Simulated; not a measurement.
# Timings for SiHSe2F: r²SCAN, CCSD(T) and more

SiHSe2F (SMILES F[Si](=[Se])[SeH]) has 5 atoms, and is taken here as neutral and with spin multiplicity 1. A run at the CCSD(T)/def2-SVP level (101 basis functions) needed 30 s, on 1 thread of an Intel Xeon at 2.5 GHz (Skylake/Cascade Lake). Every run below took under a minute.

Neighbour distances: Si–Se 2.07 to 2.25 Å, Si–F 1.62 Å, Se–H 1.48 Å. Single points, computed with an electronic-structure code. Hardware for each run: 1 thread of an Intel Xeon at 2.5 GHz (Skylake/Cascade Lake).

| Method | Basis | Energy (hartree) | Correlation energy (hartree) | HOMO–LUMO gap (eV) | Dipole (D) | Wall time | Notes |
| --- | --- | --- | --- | --- | --- | --- | --- |
| PBE0 | def2-TZVPD (206 functions) | −5192.43549 | – | 5.36 | 2.41 | 34 s | also forces |
| MP2 | def2-TZVPP (183 functions) | −5189.70768 | −0.89412 | – | – | 20 s | 24 frozen orbitals |
| CCSD(T) | def2-SVP (101 functions) | −5188.74599 | −0.76802 | – | – | 30 s | 24 frozen orbitals |

No ratio to PBE0/def2-TZVPD is drawn for MP2/def2-TZVPP or CCSD(T)/def2-SVP, since the runs differ in settings.

Another geometry was used too. Neighbour distances: Si–Se 2.10 to 2.25 Å, Si–F 1.60 Å, Se–H 1.44 Å. Single point, computed with an electronic-structure code. Settings: def2-SVP (101 functions); no search from other starts. r²SCAN-D4 took 4.8 s on 1 thread of an Intel Xeon at 2.5 GHz (Skylake/Cascade Lake). Result: energy −5192.32189 hartree.

The CCSD(T)/def2-SVP run was launched with `dft run input.yaml --threads 1 --pin off --max-ram 2610MiB --events-out events.jsonl --progress --plain --runs-dir runs`.

Each time is the wall time of a single run on a host shared with other jobs, which makes it rough. The times of the program are those of a development build of December 2026. Unless noted, its times include a search for a lower state from other starts. The results hold for the settings shown, and need not be converged.
